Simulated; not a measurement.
What PBE and HSE06 cost for SrGa15O24

The system is a supercell of composition SrGa15O24 with a charge of +1 per cell. A run at the HSE06 level (40 atoms, 1×1×1 shifted k mesh) took 2.6 min, on 8 threads of an Intel Xeon Platinum 8175M (Skylake), building on an earlier run. Every run below took under five minutes.

Cell: 40 atoms, edges of 5.399, 10.798 and 10.798 Å, angles of 55.9°, 10.06 Å³ per atom. Single points with forces, computed with an electronic-structure code. Settings: a 1×1×1 shifted k mesh; spin-polarised; total moment held. Each run used 8 threads of an Intel Xeon Platinum 8175M (Skylake).

Method  Basis                         Gap (eV)  Largest force (eV/Å)  Net moment (μB)  Wall time  Notes
PBE     PAW (an earlier set), 550 eV  0.26      0.012                 2.00             14 s
r²SCAN  PAW (an earlier set), 500 eV  0.37      0.308                 2.00             20 s
HSE06   PAW (an earlier set), 420 eV  0.87      0.646                 2.00             2.6 min    started from an earlier run; also populations, field gradients and analysis of states

No ratio to PBE is drawn for r²SCAN or HSE06, since the runs differ in settings. At one k point in this cell, the results of HSE06 may be off.

The HSE06 run was launched with:
    dft run input.yaml --threads 8 --pin off --max-ram 19783MiB --backend cpu --events-out ev --progress --plain --runs-dir out

Times are wall-clock times, each measured once on a host shared with other jobs, which makes it rough. The program was a development build of December 2026, and later builds may differ in speed. With spin, its times can include a search for a lower state. Gaps lie between the cell's highest filled and lowest empty level on the k mesh. The 1×1×1 mesh is coarse, and a denser one would cost more. Results belong to these settings; their convergence is not shown here.
